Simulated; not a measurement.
# How long does CCSD(T) take for C5H3PS?

C5H3PS (SMILES C#Cc1pccs1) has 10 atoms, and is taken here as neutral and with spin multiplicity 1. A run at the CCSD(T)/def2-SVP level (121 basis functions) took 20 s, on 2 threads of an Intel Xeon at 2.7 GHz. Every run below took under a minute.

Neighbour distances: C–S 1.72 to 1.74 Å, C–P 1.74 to 1.78 Å, C–C 1.22 to 1.41 Å, C–H 1.07 to 1.09 Å. Single points, run with an electronic-structure code. Each run used 2 threads of an Intel Xeon at 2.7 GHz.
- MP2 (def2-TZVPP, 281 functions; 15 frozen orbitals): 16 s; energy −930.44763 hartree, correlation energy −1.09495 hartree
- CCSD(T) (def2-SVP, 121 functions; 15 frozen orbitals): 20 s; energy −929.85078 hartree, correlation energy −0.97090 hartree

No cost ratio is given, since the runs differ in settings.

Another geometry was used too. Neighbour distances: C–S 1.71 to 1.74 Å, C–P 1.73 to 1.76 Å, C–C 1.20 to 1.40 Å, C–H 1.05 to 1.08 Å. Single point, computed with an electronic-structure code. Settings: def2-SVP (121 functions); no search from other starts. r²SCAN-D4 took 3.0 s on 2 threads of an Intel Xeon at 2.7 GHz. Result: energy −931.26342 hartree.

The CCSD(T)/def2-SVP run was launched with `dft run input.yaml --threads 2 --pin off --max-ram 4350MiB --events-out events.jsonl --progress --plain --runs-dir runs`.

Times are wall-clock times, each measured once on a shared host, where other jobs can slow it. The times of the program are those of a development build of December 2026. Unless noted, its times include a search for a lower state from other starts. The results hold for the settings shown, and need not be converged.
